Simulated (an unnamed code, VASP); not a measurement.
# SrF2: results and run times by method

The system is a crystal of composition SrF2. A run at the G₀W₀+BSE@PBE level (3 atoms, 4×4×4 k mesh) needed 3.1 min in VASP, with 1 MPI rank on an Intel Xeon Platinum 8559C (Emerald Rapids).

Cell: 3 atoms, space group Fm-3m, edges of 4.101 Å, angles of 60°, 16.26 Å³ per atom. Single points, computed with VASP 6.6.1. Settings: no spin polarisation.

| Method | Basis | k mesh | Gap (eV) | Lowest direct exciton (eV) | Pressure (GPa) | Wall time | Hardware | Notes |
| --- | --- | --- | --- | --- | --- | --- | --- | --- |
| PBE | PAW (F_GW, Sr_sv_GW), 500 eV | 4×4×4 | 6.94 | – | – | 30 s | 1 MPI rank, AMD EPYC 7R43 (Zen 3) |  |
| r²SCAN | PAW (F, Sr_sv), 580 eV | 7×7×7 | 7.58 | – | −0.2 | 44 s | 1 MPI rank, Intel Xeon 6975P-C (Granite Rapids) | also field gradients |
| B3LYP | PAW (F, Sr_sv), 520 eV | 4×4×4 | 9.22 | – | 2.2 | 8.8 min | 1 MPI rank, AMD EPYC 9R14 (Zen 4) |  |
| G₀W₀@PBE | PAW (F_GW, Sr_sv_GW), 500 eV | 4×4×4 | 9.98 | – | – | 6.8 min | 1 MPI rank, AMD EPYC 7R43 (Zen 3) | 131 bands; screening to 150 eV; PRECFOCK = Fast |
| G₀W₀+BSE@PBE | PAW (F_GW, Sr_sv_GW), 500 eV | 4×4×4 | 9.98 | 8.67 | – | 3.1 min | 1 MPI rank, Intel Xeon Platinum 8559C (Emerald Rapids) | 157 bands; screening to 120 eV; BSE over 3 filled and 4 empty bands; PRECFOCK = Fast in GW |

No ratio to PBE is drawn for the higher levels, since the runs differ in hardware or settings. The 9.98 eV of G₀W₀@PBE is a quasiparticle gap; its starting point has 6.94 eV. The exciton of G₀W₀+BSE@PBE is to be compared with that run's direct quasiparticle gap of 10.11 eV. The time of r²SCAN includes a first step with PBE, which took 8.0 s. Of the 3.1 min for G₀W₀+BSE@PBE, the GW step itself took 1.9 min and the BSE step took 14 s.

The starting cell is the same as above. Relaxations of cell and atoms, run with the unnamed code. Further output: fields on a grid. Settings: an 8×8×8 k mesh; no spin polarisation.

| Method | Basis | Relaxed volume (Å³/atom) | Gap (eV) |
| --- | --- | --- | --- |
| PBE-D4 | PAW, 420 eV | 16.49 | 6.87 |
| r²SCAN | PAW, 500 eV | 16.18 | 7.60 |

Starting cell: 3 atoms, space group Fm-3m, edges of 4.094 Å, angles of 60°, 16.18 Å³ per atom. Relaxation of cell and atoms, computed with the unnamed code. Further output: fields on a grid. Settings: plane waves to 420 eV with PAW; a 6×6×6 k mesh; no spin polarisation. HSE06 result: relaxed volume 16.34 Å³/atom, gap 8.97 eV.

Each step of the G₀W₀+BSE@PBE run was launched with `mpirun -np 1 vasp_std > vasp.out`.

Times are wall-clock times, each measured once on a shared host, where other jobs can slow it. The unnamed code was a development build of December 2026. Gaps are read on the k mesh, which can miss the band edges. The results hold for the settings shown, and need not be converged.
